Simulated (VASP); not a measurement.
# Timings for Be2SeO2: PBE and r²SCAN

The system is a crystal of composition Be2SeO2. A run at the r²SCAN level (5 atoms, 12×12×4 k mesh) took 7.7 min in VASP, with 1 MPI rank on an AMD EPYC (Zen 5). Every run below took under ten minutes.

Cell: 5 atoms, space group P-6m2, edges of 2.701, 2.701 and 12.752 Å, angles of 90°, 90° and 120°, 16.12 Å³ per atom. Single points with forces and stress, computed with VASP 6.6.1. Settings: a 12×12×4 k mesh; no spin polarisation.

| Method | Basis | Gap (eV) | Pressure (GPa) | Largest force (eV/Å) | Wall time | Hardware | Notes |
| --- | --- | --- | --- | --- | --- | --- | --- |
| PBE | PAW (Be, O, Se), 520 eV | none | 0.1 | 0.001 | 94 s | 1 MPI rank, AMD EPYC 7R43 (Zen 3) | also fields on a grid |
| r²SCAN | PAW (Be, O, Se), 660 eV | none | −2.1 | 0.013 | 7.7 min | 1 MPI rank, AMD EPYC (Zen 5) |  |

No cost ratio is given, since the runs differ in hardware and settings. The time of r²SCAN includes a first step with PBE, which took 87 s. A busy host probably lengthened the run of PBE.

Each step of the r²SCAN run was launched with `mpirun -np 1 vasp_std > vasp.out`.

Each time is the wall time of a single run on a host shared with other jobs, which makes it rough. Results belong to these settings; their convergence is not shown here.
